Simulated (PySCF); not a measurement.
# C5H6: results and run times by method

C5H6 has 11 atoms, and is taken here with a charge of −1 and with spin multiplicity 2. A run at the PBE0-D3(BJ)/ma-def2-TZVP level (211 basis functions) needed 13 s in PySCF, on 1 thread of an Arm Neoverse V2.

Neighbour distances: C–C 1.35 to 1.50 Å, C–H 1.09 to 1.11 Å. Single points, run with PySCF 2.14.0 (with in-house routines). Settings: ma-def2-TZVP (211 functions); unrestricted; density fitting.

| Method | Energy (hartree) | Wall time | Hardware | Notes |
| --- | --- | --- | --- | --- |
| M06-L | −194.09460 | 4.1 min | 1 thread, Arm Neoverse V2 |  |
| PBE0-D3(BJ) | −193.97422 | 13 s | 1 thread, Arm Neoverse V2 | continuum solvent, dichloromethane |
| ωB97X-D3(BJ) | −194.27470 | 26 s | 1 thread, Intel Xeon 6975P-C (Granite Rapids) | continuum solvent, dichloromethane |

No ratio to M06-L is drawn for PBE0-D3(BJ) or ωB97X-D3(BJ), since the runs differ in hardware or settings. The highest filled level lies above zero in at least one run, where the extra charge is then held only by the finite basis.

Times are wall-clock times, each measured once on a shared host, where other jobs can slow it. The results hold for the settings shown, and need not be converged.
